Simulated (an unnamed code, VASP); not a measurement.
Li4F4 at 2 levels of theory: results, times and hardware

The system is a slab of composition Li4F4. A relaxation of the atoms at the r²SCAN level (8 atoms, 9×9×1 k mesh) finished in 27 min in VASP, with 2 MPI ranks on an Intel Xeon Platinum 8488C (Sapphire Rapids).

Starting cell: 8 atoms, edges of 2.810, 2.810 and 19.960 Å, angles of 90°. Relaxation of the atoms, run with VASP 6.6.1. Settings: plane waves to 520 eV with PAW (F, Li_sv); a 9×9×1 k mesh; no spin polarisation. r²SCAN took 27 min with 2 MPI ranks on an Intel Xeon Platinum 8488C (Sapphire Rapids). Result: gap 7.79 eV.

Another structure of this composition, at the start: 8 atoms, edges of 2.876, 2.876 and 25.912 Å, angles of 90°. Relaxation of the atoms, computed with the unnamed code. Settings: plane waves to 420 eV with PAW (an earlier set); a 12×12×1 k mesh; no spin polarisation. PBE result: gap 6.85 eV.

The r²SCAN run was launched with:
    mpirun -np 2 vasp_std > vasp.out

Each time is the wall time of a single run on a host shared with other jobs, which makes it rough. Gaps lie between the cell's highest filled and lowest empty level on the k mesh. Results belong to these settings; their convergence is not shown here.
